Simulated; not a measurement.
# The cost of calculations on Ba4TeS3

The system is a crystal of composition Ba4TeS3. A run at the r²SCAN level (8 atoms, 6×6×6 k mesh) finished in 49 s, on 1 thread of an Intel Xeon Platinum 8375C (Ice Lake). Every run below took under five minutes.

Starting cell: 8 atoms, space group I4/mmm, edges of 8.081 Å, angles of 131.6°, 131.6° and 70.8°, 36.08 Å³ per atom. Relaxation of cell and atoms, run with an electronic-structure code. Settings: plane waves to 420 eV with PAW; a 6×6×6 k mesh; no spin polarisation. PBE took 1.9 min on 1 thread of an Intel Xeon Platinum 8375C (Ice Lake). Result: relaxed volume 36.09 Å³/atom, gap 1.95 eV.

Another cell: 8 atoms, space group I4/mmm, edges of 8.071 Å, angles of 131.5°, 131.5° and 71°, 36.09 Å³ per atom. Single point with forces and stress, computed with an electronic-structure code. Settings: plane waves to 500 eV with PAW; a 6×6×6 k mesh; no spin polarisation. r²SCAN took 49 s on 1 thread of an Intel Xeon Platinum 8375C (Ice Lake). Result: gap 2.29 eV, pressure −0.1 GPa, largest force 0.014 eV/Å.

The r²SCAN run was launched with `dft run input.yaml --threads 1 --pin off --max-ram 2560MiB --backend cpu --events-out ev --progress --plain --runs-dir out`.

Times are wall-clock times, each measured once on a shared host, where other jobs can slow it. The program was a development build of December 2026, and later builds may differ in speed. Gaps are read on the k mesh, which can miss the band edges. Results belong to these settings; their convergence is not shown here.
